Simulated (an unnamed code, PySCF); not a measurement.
How long does PBE0 take for C5H7BrSi?

C5H7BrSi (SMILES CC1=C[SiH2]C(Br)=C1) has 14 atoms, and is taken here as neutral and with spin multiplicity 1. A run at the PBE0/def2-SVP level (155 basis functions) needed 7.9 s in PySCF, on 1 thread of an Arm Neoverse V2.

Neighbour distances include: C–Br 1.90 Å, Si–C 1.88 to 1.90 Å, C–C 1.34 to 1.49 Å, Si–H 1.46 Å. Single points, run with the unnamed code. Each run used 4 threads of an Arm Neoverse V1.

Method     Basis                     Energy (hartree)  Notes
r²SCAN-D4  def2-SVP (155 functions)  −3057.66251       no search from other starts
HF         STO-3G (59 functions)     −3021.34426

Neighbour distances include: C–Br 1.90 Å, Si–C 1.88 to 1.90 Å, C–C 1.34 to 1.49 Å, Si–H 1.46 Å. Single point, run with PySCF 2.14.0 (with in-house routines). Settings: def2-SVP (155 functions); density fitting; continuum solvent, chloroform. PBE0 took 7.9 s on 1 thread of an Arm Neoverse V2. Result: energy −3057.16155 hartree, HOMO–LUMO gap 4.93 eV, dipole 2.43 D.

The r²SCAN-D4/def2-SVP run was launched with:
    dft run input.yaml --threads 4 --pin off --max-ram 7830MiB --events-out events.jsonl --progress --plain --runs-dir runs

Each time is the wall time of a single run on a shared host, where other jobs can slow it. The unnamed code was a development build of December 2026. Results belong to these settings; their convergence is not shown here.
